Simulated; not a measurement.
# In16P15S at 3 levels of theory: results, times and hardware

The system is a supercell of composition In16P15S. A run at the HSE06 level (32 atoms, 1×1×1 shifted k mesh) finished in 1.8 min, on 8 threads of an Intel Xeon Platinum 8375C (Ice Lake), building on an earlier run. Every run below took under five minutes.

Cell: 32 atoms, edges of 10.233 Å, angles of 109.5°, 25.78 Å³ per atom. Single points with forces, computed with an electronic-structure code. Settings: a 1×1×1 shifted k mesh; spin-polarised; total moment held. Each one ran with 8 threads of an Intel Xeon Platinum 8375C (Ice Lake).
- PBE (plane waves to 550 eV with PAW (an earlier set)): 14 s; gap 0.09 eV, largest force 0.016 eV/Å, net moment 1.00 μB
- r²SCAN (plane waves to 500 eV with PAW (an earlier set)): 21 s; gap 0.15 eV, largest force 0.023 eV/Å, net moment 1.00 μB
- HSE06 (plane waves to 420 eV with PAW (an earlier set); started from an earlier run; also populations, field gradients and analysis of states): 1.8 min; largest force 0.033 eV/Å

No ratio to PBE is drawn for r²SCAN or HSE06, since the runs differ in settings. At one k point in this cell, the results of HSE06 may be off.

The HSE06 run was launched with `dft run input.yaml --threads 8 --pin off --max-ram 18841MiB --backend cpu --events-out ev --progress --plain --runs-dir out`.

Each time is the wall time of a single run on a shared host, where other jobs can slow it. The times of the program are those of a development build of December 2026. With spin, its times can include a search for a lower state. Gaps lie between the cell's highest filled and lowest empty level on the k mesh. The 1×1×1 mesh is coarse, and a denser one would cost more. The results hold for the settings shown, and need not be converged.
